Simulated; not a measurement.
# How long does CCSD(T) take for MgSi2H5?

MgSi2H5 has 8 atoms, and is taken here with a charge of +1 and with spin multiplicity 1. A run at the CCSD(T)/def2-TZVPP level (186 basis functions) finished in 48 s, on 2 threads of an Intel Xeon Platinum 8259CL (Cascade Lake). Every run below took under a minute.

Neighbour distances: Si–Si 2.17 Å, Mg–Si 3.03 to 3.04 Å, Si–H 1.48 Å, Mg–H 1.67 Å. Single points, run with an electronic-structure code. Settings: def2-TZVPP (186 functions). Hardware for each run: 2 threads of an Intel Xeon Platinum 8259CL (Cascade Lake).

| Method | Energy (hartree) | Correlation energy (hartree) | HOMO–LUMO gap (eV) | Wall time | Notes |
| --- | --- | --- | --- | --- | --- |
| PBE-D4 | −781.34098 | – | – | 3.4 s |  |
| r²SCAN-D4 | −781.68255 | – | – | 5.5 s |  |
| B3LYP-D4 | −781.84328 | – | – | 4.6 s |  |
| PBE0-D4 | −781.41619 | – | 4.03 | 4.4 s |  |
| ωB97M-V | −781.69172 | – | – | 13 s |  |
| CCSD(T) | −780.60599 | −0.50218 | – | 48 s | 11 frozen orbitals |

On like hardware and at like settings, r²SCAN-D4 took about 1.6 times as long as PBE-D4, ωB97M-V about 3.7 times and CCSD(T) about 14 times.

The CCSD(T) run was launched with `dft run in.yaml --threads 2 --pin off --events-out ev --progress --plain --max-ram 4352MiB`.

Each time is the wall time of a single run on a host shared with other jobs, which makes it rough. The times of the program are those of a development build of December 2026. Unless noted, its times include a search for a lower state from other starts. Results belong to these settings; their convergence is not shown here.
